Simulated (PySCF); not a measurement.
# C6H15O4P: results and run times by method

C6H15O4P (SMILES CCOP(=O)(OCC)OCC) has 26 atoms, and is taken here as neutral and with spin multiplicity 1. An NMR calculation at the PBE0/pcSseg-1 level (269 basis functions) needed 57 s in PySCF, on 1 thread of an Arm Neoverse V2. Every run below took under five minutes.

Neighbour distances: P–O 1.48 to 1.60 Å, C–O 1.43 Å, C–C 1.51 Å, C–H 1.10 Å. NMR calculations, run with PySCF 2.14.0 (with in-house routines). Settings: pcSseg-1 (269 functions); density fitting. Each run used 1 thread of an Arm Neoverse V2.
- CAM-B3LYP: 87 s; mean C shielding 142.3 ppm, mean H shielding 28.98 ppm, HOMO–LUMO gap 11.88 eV
- PBE0 (also field gradients): 57 s; mean C shielding 144.5 ppm, mean H shielding 28.94 ppm, HOMO–LUMO gap 9.58 eV

No ratio is drawn from the two times, since the runs differ in settings.

Times are wall-clock times, each measured once on a host shared with other jobs, which makes it rough. The results hold for the settings shown, and need not be converged.
